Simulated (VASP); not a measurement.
# The cost of calculations on Ge5Si11

The system is a periodic cell of composition Ge5Si11. A run at the HSE06 level (64 atoms, 1×1×1 k mesh) finished in 8.8 min in VASP, on one NVIDIA H100 GPU and 1 MPI rank on an AMD EPYC 7R13 (Zen 3).

Cell: 64 atoms, space group P1, edges of 11.003 Å, angles of 90°, 20.81 Å³ per atom. Single points with forces and stress, computed with VASP 6.6.1. Settings: plane waves to 520 eV with PAW (Ge_d, Si); no spin polarisation.

| Method | k mesh | Gap (eV) | Pressure (GPa) | Largest force (eV/Å) | Wall time | Hardware | Notes |
| --- | --- | --- | --- | --- | --- | --- | --- |
| PBEsol | 1×1×1 shifted | 0.98 | 0.0 | 0.069 | 27 min | 1 MPI rank, Intel Xeon 6975P-C (Granite Rapids) | symmetry off |
| HSE06 | 1×1×1 | 1.19 | 0.8 | 0.088 | 8.8 min | 1 × NVIDIA H100 + 1 MPI rank, AMD EPYC 7R13 (Zen 3) | PRECFOCK = Fast |

No ratio is drawn from the two times, since the runs differ in hardware and settings. The time of HSE06 includes a first step with PBE, which took 1.8 min.

Each step of the HSE06 run was launched with `mpirun -np 1 vasp_gam > vasp.out`.

Times are wall-clock times, each measured once on a host shared with other jobs, which makes it rough. Other jobs may have used the GPU too. Gaps are read on the k mesh, which can miss the band edges. The results hold for the settings shown, and need not be converged.
